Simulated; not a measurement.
# Timings for SnAsPH5: r²SCAN, CCSD(T) and more

SnAsPH5 (SMILES [PH3][Sn][AsH2]) has 8 atoms, and is taken here as neutral and with spin multiplicity 2. A run at the CCSD(T)/def2-SVP level (101 basis functions) took 29 s, on 2 threads of an Arm Neoverse V2. Every run below took under a minute.

Neighbour distances: Sn–As 2.76 Å, Sn–P 2.77 Å, As–H 1.53 Å, P–H 1.42 Å. Single points, run with an electronic-structure code. Settings: unrestricted; core potential. Hardware for each run: 2 threads of an Arm Neoverse V2.
- PBE0 (def2-TZVPD, 198 functions; also forces): 12 s; energy −2794.13839 hartree, dipole 3.10 D
- MP2 (def2-TZVPP, 210 functions; 18 frozen orbitals): 11 s; energy −2791.95279 hartree, correlation energy −0.74215 hartree
- CCSD(T) (def2-SVP, 101 functions; 18 frozen orbitals): 29 s; energy −2791.32249 hartree, correlation energy −0.51780 hartree

No ratio to PBE0/def2-TZVPD is drawn for MP2/def2-TZVPP or CCSD(T)/def2-SVP, since the runs differ in settings.

Another geometry was used too. Neighbour distances: Sn–As 2.65 Å, Sn–P 2.51 Å, As–H 1.51 Å, P–H 1.38 to 1.40 Å. Single point, run with an electronic-structure code. Settings: def2-SVP (101 functions); unrestricted; no search from other starts; core potential. r²SCAN-D4 took 3.3 s on 2 threads of an Arm Neoverse V2. Result: energy −2794.17643 hartree.

The CCSD(T)/def2-SVP run was launched with `dft run input.yaml --threads 2 --pin off --max-ram 4350MiB --events-out events.jsonl --progress --plain --runs-dir runs`.

Each time is the wall time of a single run on a host shared with other jobs, which makes it rough. The times of the program are those of a development build of December 2026. Unless noted, its times include a search for a lower state from other starts. Results belong to these settings; their convergence is not shown here.
